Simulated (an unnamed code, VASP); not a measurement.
# What PBE and HSE06 cost for Si16C17

The system is a supercell of composition Si16C17. A run at the HSE06 level (33 atoms, 1×1×1 shifted k mesh) took 3.8 min in VASP, with 1 MPI rank on an AMD EPYC (Zen 5).

Cell: 33 atoms, edges of 7.586 Å, angles of 109.5°, 10.18 Å³ per atom. Single points with forces and stress, run with VASP 6.6.1. Settings: no spin polarisation.

| Method | Basis | k mesh | Gap (eV) | Pressure (GPa) | Largest force (eV/Å) | Wall time | Hardware | Notes |
| --- | --- | --- | --- | --- | --- | --- | --- | --- |
| PBE | PAW (C, Si), 520 eV | 1×1×1 | 0.80 | 7.2 | 1.753 | 1.9 min | 1 MPI rank, Intel Xeon Platinum 8481C (Sapphire Rapids) |  |
| r²SCAN | PAW (C, Si), 580 eV | 1×1×1 shifted | 0.97 | 3.7 | 0.387 | 3.8 min | 1 MPI rank, AMD EPYC (Zen 5) | symmetry off; also fields on a grid |
| HSE06 | PAW (C, Si), 520 eV | 1×1×1 shifted | 1.84 | 1.7 | 0.200 | 3.8 min | 1 MPI rank, AMD EPYC (Zen 5) | PRECFOCK = Fast; symmetry off; also fields on a grid |

No ratio to PBE is drawn for r²SCAN or HSE06, since the runs differ in hardware and settings. The times of r²SCAN and HSE06 include a first step with PBE, which took 62 s and 57 s.

The cell is the same as above. Single points with forces, computed with the unnamed code. Settings: a 1×1×1 shifted k mesh; no spin polarisation. Each run used one NVIDIA H100 GPU and 2 threads of an AMD EPYC 7R13 (Zen 3).

| Method | Basis | Gap (eV) | Largest force (eV/Å) |
| --- | --- | --- | --- |
| PBE | PAW, 550 eV | 0.70 | 0.014 |
| r²SCAN | PAW, 500 eV | 0.95 | 0.340 |

Each step of the HSE06 run was launched with `mpirun -np 1 vasp_std > vasp.out`.

Times are wall-clock times, each measured once on a host shared with other jobs, which makes it rough. Gaps lie between the cell's highest filled and lowest empty level on the k mesh. The 1×1×1 mesh is coarse, and a denser one would cost more. The results hold for the settings shown, and need not be converged.
